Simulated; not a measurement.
# The cost of calculations on CH3GaInN

CH3GaInN has 7 atoms, and is taken here as neutral and with spin multiplicity 3, which need not be its ground state. A run at the PBE0/def2-TZVPD level (211 basis functions) took 35 s, on 1 thread of an Arm Neoverse V2.

Neighbour distances include: In–N 2.36 Å, Ga–N 2.11 Å, C–N 1.26 Å, In–H 2.14 Å. Single point, computed with an electronic-structure code. Settings: def2-TZVPD (211 functions); unrestricted; core potential. PBE0 took 35 s on 1 thread of an Arm Neoverse V2. Result: energy −2209.25153 hartree.

Another geometry was used too. Neighbour distances include: In–N 2.33 Å, Ga–N 2.08 Å, C–N 1.27 Å, In–H 2.09 Å. Single point, run with an electronic-structure code. Settings: def2-SVP (101 functions); unrestricted; no search from other starts; core potential. r²SCAN-D4 took 8.1 s on 1 thread of an Arm Neoverse V2. Result: energy −2209.27820 hartree.

The PBE0/def2-TZVPD run was launched with `dft run input.yaml --threads 1 --pin off --max-ram 2610MiB --events-out events.jsonl --progress --plain --runs-dir runs`.

Times are wall-clock times, each measured once on a shared host, where other jobs can slow it. The program was a development build of December 2026, and later builds may differ in speed. Unless noted, its times include a search for a lower state from other starts. The results hold for the settings shown, and need not be converged.
